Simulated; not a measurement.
# How long does r²SCAN take for CHGeSi?

CHGeSi has 4 atoms, and is taken here with a charge of −1 and with spin multiplicity 1. A run at the r²SCAN-D4/def2-SVPD level (90 basis functions) needed 1.1 s, on 2 threads of an Arm Neoverse V2. Every run below took under ten seconds.

Neighbour distances: Ge–Si 2.86 Å, Ge–C 1.86 Å, Si–C 1.76 Å. No bond of normal length joins CGeSi and H, which come within 2.40 Å. Single points, computed with an electronic-structure code. Hardware for each run: 2 threads of an Arm Neoverse V2.
- r²SCAN-D4 (def2-SVPD, 90 functions; no search from other starts): 1.1 s; energy −2404.65654 hartree
- HF (STO-3G, 33 functions): 0.14 s; energy −2374.84737 hartree

No cost ratio is given, since the runs differ in settings.

The r²SCAN-D4/def2-SVPD run was launched with `dft run input.yaml --threads 2 --pin off --max-ram 4350MiB --events-out events.jsonl --progress --plain --runs-dir runs`.

Each time is the wall time of a single run on a host shared with other jobs, which makes it rough. The times of the program are those of a development build of December 2026. Unless noted, its times include a search for a lower state from other starts. The results hold for the settings shown, and need not be converged.
